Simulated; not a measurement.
Timings for V2O6: PBE, MP2 and more

V2O6 has 8 atoms, and is taken here as neutral and with spin multiplicity 1. A run at the MP2/def2-TZVP level (276 basis functions) finished in 37 s, on 4 threads of an Intel Xeon Platinum 8488C (Sapphire Rapids), building on an earlier run. Every run below took under a minute.

Neighbour distances: V–V 2.25 Å, V–O 1.74 to 1.95 Å, O–O 1.42 to 1.45 Å. Single points, run with an electronic-structure code. Settings: def2-TZVP (276 functions); no search from other starts; started from an earlier run. Each one ran with 4 threads of an Intel Xeon Platinum 8488C (Sapphire Rapids).

Method     Energy (hartree)  Correlation energy (hartree)  HOMO–LUMO gap (eV)  Dipole (D)  Wall time  Notes
BLYP-D4    −2339.53805       –                             0.85                –           3.9 s
PBE-D4     −2338.60428       –                             0.84                3.78        4.2 s      also forces
r²SCAN-D4  −2339.17773       –                             1.13                –           8.0 s
HF         −2334.75263       –                             11.27               –           21 s
HSE06-D4   −2338.44128       –                             2.14                –           8.5 s
PBE0-D4    −2338.47419       –                             2.91                –           9.5 s
MP2        −2337.01364       −2.26098                      –                   –           37 s       16 frozen orbitals

No ratio to PBE-D4 is drawn for the higher levels, since the runs differ in settings.

The MP2 run was launched with:
    dft run in.yaml --threads 4 --pin off --events-out ev --progress --plain --max-ram 4787MiB

Each time is the wall time of a single run on a shared host, where other jobs can slow it. The program was a development build of December 2026, and later builds may differ in speed. Results belong to these settings; their convergence is not shown here.
